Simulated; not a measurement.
The cost of calculations on CH4BBrOS

CH4BBrOS (SMILES COB(S)Br) has 9 atoms, and is taken here as neutral and with spin multiplicity 1. A run at the CCSD(T)/def2-TZVPP level (239 basis functions) needed 8.0 s, on one NVIDIA H100 GPU and 2 threads of an AMD EPYC 7R13 (Zen 3). Every run below took under a minute.

Neighbour distances include: B–Br 1.94 Å, B–S 1.80 Å, C–O 1.42 Å, B–O 1.34 Å. Single points, run with an electronic-structure code.

Method     Basis                       Energy (hartree)  Correlation energy (hartree)  HOMO–LUMO gap (eV)  Dipole (D)  Wall time  Hardware                                            Notes
PBE-D4     def2-TZVPP (239 functions)  −3112.38740       –                             5.44                2.38        3.5 s      2 threads, AMD EPYC 7R13 (Zen 3)                    also forces
r²SCAN-D4  def2-TZVPP (239 functions)  −3112.99667       –                             6.04                2.47        6.5 s      2 threads, AMD EPYC 7R13 (Zen 3)                    also forces
B3LYP-D4   def2-TZVPP (239 functions)  −3113.17837       –                             7.16                2.41        7.0 s      2 threads, AMD EPYC 7R13 (Zen 3)                    also forces
PBE0-D4    def2-TZVPP (239 functions)  −3112.52014       –                             7.61                –           4.5 s      2 threads, AMD EPYC 7R13 (Zen 3)
ωB97M-V    def2-TZVPP (239 functions)  −3112.89372       –                             11.81               2.43        16 s       2 threads, AMD EPYC 7R13 (Zen 3)                    also forces
B2PLYP     def2-TZVPP (239 functions)  −3112.49321       –                             –                   –           7.5 s      2 threads, AMD EPYC 7R13 (Zen 3)                    17 frozen orbitals
MP2        def2-QZVPP (450 functions)  −3111.26883       −1.32908                      –                   –           5.5 s      1 × NVIDIA H100 + 2 threads, AMD EPYC 7R13 (Zen 3)  17 frozen orbitals
CCSD(T)    def2-TZVPP (239 functions)  −3110.90843       −1.03552                      –                   –           8.0 s      1 × NVIDIA H100 + 2 threads, AMD EPYC 7R13 (Zen 3)  17 frozen orbitals

With matching settings and hardware, r²SCAN-D4/def2-TZVPP took about 1.9 times as long as PBE-D4/def2-TZVPP, and ωB97M-V/def2-TZVPP about 4.5 times. No ratio to PBE-D4/def2-TZVPP is drawn for some of the others, since the runs differ in hardware or settings.

Neighbour distances at the start include: B–Br 1.91 Å, B–S 1.81 Å, C–O 1.41 Å, B–O 1.32 Å. Geometry optimisation, computed with an electronic-structure code. Settings: def2-TZVP (202 functions). PBE0-D4 took 15 s on one NVIDIA H100 GPU and 2 threads of an AMD EPYC 7R13 (Zen 3). Result: energy −3112.51852 hartree, dipole 2.46 D.

The CCSD(T)/def2-TZVPP run was launched with:
    dft run in.yaml --threads 2 --pin off --events-out ev --progress --plain --max-ram 22528MiB --backend cuda --devices 0, --max-vram 18GiB

Times are wall-clock times, each measured once on a shared host, where other jobs can slow it. Other jobs may have used the GPU too. The program was a development build of December 2026, and later builds may differ in speed. Unless noted, its times include a search for a lower state from other starts. Results belong to these settings; their convergence is not shown here.
